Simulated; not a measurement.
# C5H4ClPS at 3 levels of theory: results, times and hardware

C5H4ClPS (SMILES Sc1cpccc1Cl) has 12 atoms, and is taken here as neutral and with spin multiplicity 1. A run at the CCSD(T)/def2-SVP level (144 basis functions) finished in 63 s, on 2 threads of an Arm Neoverse V1.

Neighbour distances include: C–Cl 1.75 Å, C–S 1.77 Å, C–P 1.75 Å, C–C 1.40 to 1.42 Å. Single points, run with an electronic-structure code. Each one ran with 2 threads of an Arm Neoverse V1.
- MP2 (def2-TZVPP, 337 functions; 20 frozen orbitals): 32 s; energy −1390.81075 hartree, correlation energy −1.30447 hartree
- CCSD(T) (def2-SVP, 144 functions; 20 frozen orbitals): 63 s; energy −1390.01905 hartree, correlation energy −1.13735 hartree

No ratio is drawn from the two times, since the runs differ in settings.

Another geometry was used too. Neighbour distances include: C–Cl 1.74 Å, C–S 1.77 Å, C–P 1.73 Å, C–C 1.38 to 1.40 Å. Single point, run with an electronic-structure code. Settings: def2-SVP (144 functions); no search from other starts. r²SCAN-D4 took 5.4 s on 2 threads of an Arm Neoverse V1. Result: energy −1391.96718 hartree, HOMO–LUMO gap 3.51 eV.

The CCSD(T)/def2-SVP run was launched with `dft run input.yaml --threads 2 --pin off --max-ram 5220MiB --events-out events.jsonl --progress --plain --runs-dir runs`.

Each time is the wall time of a single run on a host shared with other jobs, which makes it rough. The times of the program are those of a development build of December 2026. Unless noted, its times include a search for a lower state from other starts. The results hold for the settings shown, and need not be converged.
